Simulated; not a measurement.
# Timings for Li2PbSiS4: PBE and r²SCAN

The system is a crystal of composition Li2PbSiS4. A run at the r²SCAN level (8 atoms, 4×4×4 k mesh) needed 11 s, on 1 thread of an Arm Neoverse V2.

Starting cell: 8 atoms, space group I-42m, edges of 6.036 Å, angles of 114.7°, 114.7° and 99.5°, 20.69 Å³ per atom. Relaxation of cell and atoms, computed with an electronic-structure code. Settings: plane waves to 420 eV with PAW; a 6×6×6 k mesh; no spin polarisation. PBE took 10 s on 8 threads of an Arm Neoverse V2. Result: relaxed volume 20.72 Å³/atom, gap 2.31 eV.

Another cell: 8 atoms, space group I-42m, edges of 6.066 Å, angles of 114.7°, 114.7° and 99.5°, 21.00 Å³ per atom. Single point with forces and stress, run with an electronic-structure code. Settings: plane waves to 500 eV with PAW; a 4×4×4 k mesh; no spin polarisation. r²SCAN took 11 s on 1 thread of an Arm Neoverse V2. Result: gap 2.75 eV, pressure −1.9 GPa, largest force 0.287 eV/Å.

The r²SCAN run was launched with `dft run input.yaml --threads 1 --pin off --max-ram 2560MiB --backend cpu --events-out ev --progress --plain --runs-dir out`.

Times are wall-clock times, each measured once on a shared host, where other jobs can slow it. The program was a development build of December 2026, and later builds may differ in speed. Gaps are read on the k mesh, which can miss the band edges. Results belong to these settings; their convergence is not shown here.
